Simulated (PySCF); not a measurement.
# C3H4S3 at 2 levels of theory: results, times and hardware

C3H4S3 (SMILES S=C1CSCS1) has 10 atoms, and is taken here as neutral and with spin multiplicity 1. A TDDFT calculation at the PBE0/def2-SVPD level (173 basis functions) needed 21 s in PySCF, on 1 thread of an Arm Neoverse N1. Every run below took under a minute.

Neighbour distances: C–S 1.62 to 1.83 Å, C–C 1.50 Å, C–H 1.09 to 1.10 Å. TDDFT calculation with polarisability, run with PySCF 2.14.0 (with in-house routines). Settings: def2-SVPD (173 functions); density fitting. PBE0 (4 singlets; Tamm–Dancoff) took 21 s on 1 thread of an Arm Neoverse N1. Result: lowest singlet excitation 2.67 eV, HOMO–LUMO gap 4.28 eV.

The geometry is the same as above. NMR calculation, computed with PySCF 2.14.0 (with in-house routines). Settings: pcSseg-1 (143 functions); density fitting. KT2 took 27 s on 1 thread of an Arm Neoverse N1. Result: mean C shielding 70.9 ppm, mean H shielding 27.16 ppm, HOMO–LUMO gap 2.43 eV.

Times are wall-clock times, each measured once on a host shared with other jobs, which makes it rough. The results hold for the settings shown, and need not be converged.
